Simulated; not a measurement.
# C8H10: results and run times by method

C8H10 (SMILES C=CC1=CC=C(C)C1) has 18 atoms, and is taken here as neutral and with spin multiplicity 1. A run at the CCSD(T)/def2-SVP level (162 basis functions) took 2.4 min, on 2 threads of an Arm Neoverse V1.

Neighbour distances: C–C 1.35 to 1.51 Å, C–H 1.09 to 1.11 Å. Single points, computed with an electronic-structure code. Each run used 2 threads of an Arm Neoverse V1.

| Method | Basis | Energy (hartree) | Correlation energy (hartree) | Wall time | Notes |
| --- | --- | --- | --- | --- | --- |
| MP2 | def2-TZVPP (388 functions) | −310.12759 | −1.29767 | 37 s | 8 frozen orbitals |
| CCSD(T) | def2-SVP (162 functions) | −309.68350 | −1.18762 | 2.4 min | 8 frozen orbitals |

No ratio is drawn from the two times, since the runs differ in settings.

Another geometry was used too. Neighbour distances: C–C 1.33 to 1.50 Å, C–H 1.08 to 1.09 Å. Single point, run with an electronic-structure code. Settings: def2-SVP (162 functions); no search from other starts. r²SCAN-D4 took 5.4 s on 2 threads of an Arm Neoverse V1. Result: energy −310.40953 hartree, HOMO–LUMO gap 3.07 eV.

The CCSD(T)/def2-SVP run was launched with `dft run input.yaml --threads 2 --pin off --max-ram 5220MiB --events-out events.jsonl --progress --plain --runs-dir runs`.

Each time is the wall time of a single run on a host shared with other jobs, which makes it rough. The program was a development build of December 2026, and later builds may differ in speed. Unless noted, its times include a search for a lower state from other starts. The results hold for the settings shown, and need not be converged.
